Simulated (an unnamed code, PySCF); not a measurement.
The cost of calculations on C4H8

C4H8 (SMILES CC=CC) has 12 atoms, and is taken here as neutral and with spin multiplicity 3, which need not be its ground state. A run at the CCSD(T)/cc-pVDZ level (96 basis functions) finished in 2.0 min in the unnamed code, on 1 thread of an Arm Neoverse V2.

Neighbour distances: C–C 1.33 to 1.49 Å, C–H 1.09 Å. Single points, computed with the unnamed code. Settings: cc-pVDZ (96 functions); unrestricted. Each one ran with 1 thread of an Arm Neoverse V2.

Method   Energy (hartree)  Correlation energy (hartree)  Wall time  Notes
BLYP     −156.95283        –                             11 s
PBE      −156.83045        –                             11 s
r²SCAN   −156.96856        –                             19 s
HF       −155.99155        –                             4.2 s
B3LYP    −157.06522        –                             13 s
PBE0     −156.86994        –                             13 s
ωB97M-V  −156.95420        –                             1.8 min
B2PLYP   −156.86553        –                             16 s       4 frozen orbitals
MP2      −156.50691        −0.51535                      4.8 s      4 frozen orbitals
RPA@PBE  −156.85931        −0.89924                      21 s       4 frozen orbitals
CCSD(T)  −156.58563        −0.59407                      2.0 min    4 frozen orbitals

No ratio to PBE is drawn for the higher levels, because of different settings or searches for a lower state. MP2 gives 87 % of the correlation energy of CCSD(T).

Another geometry was used too. Neighbour distances: C–C 1.32 to 1.50 Å, C–H 1.08 to 1.09 Å. Single points, computed with PySCF 2.14.0. Settings: cc-pVDZ (96 functions); unrestricted. Each one ran with 1 thread of an Arm Neoverse V1.

Method  Energy (hartree)  Notes
PBE     −156.83548
r²SCAN  −156.97342
PBE0    −156.87459
B2PLYP  −156.87057        4 frozen orbitals

The CCSD(T) run was launched with:
    dft run in.yaml --threads 1 --pin off --max-ram 3480MiB --events-out events.jsonl --progress --plain --runs-dir runs

Each time is the wall time of a single run on a shared host, where other jobs can slow it. The times of the unnamed code are those of a development build of December 2026. Unless noted, its times include a search for a lower state from other starts. The results hold for the settings shown, and need not be converged.
